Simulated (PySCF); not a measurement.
# What HSE06 and PBE0 cost for CH10GeOSSi2

CH10GeOSSi2 (SMILES C[S][GeH2][SiH2]O[SiH3]) has 16 atoms, and is taken here as neutral and with spin multiplicity 1. An NMR calculation at the PBE0/pcSseg-1 level (197 basis functions) finished in 78 s in PySCF, on 1 thread of an Arm Neoverse N1. Every run below took under five minutes.

Neighbour distances include: Ge–S 2.22 Å, Ge–Si 2.36 Å, C–S 1.83 Å, Si–O 1.61 to 1.63 Å. NMR calculations with field gradients, run with PySCF 2.14.0 (with in-house routines). Settings: density fitting. Hardware for each run: 1 thread of an Arm Neoverse N1.
- HSE06 (6-31G*, 134 functions; also a triplet excitation): 76 s; mean C shielding 180.0 ppm, mean H shielding 28.05 ppm, HOMO–LUMO gap 4.92 eV
- PBE0 (pcSseg-1, 197 functions; also fields on a grid): 78 s; mean C shielding 170.0 ppm, mean H shielding 27.51 ppm, HOMO–LUMO gap 5.69 eV

No ratio is drawn from the two times, since the runs differ in settings.

Times are wall-clock times, each measured once on a shared host, where other jobs can slow it. Results belong to these settings; their convergence is not shown here.
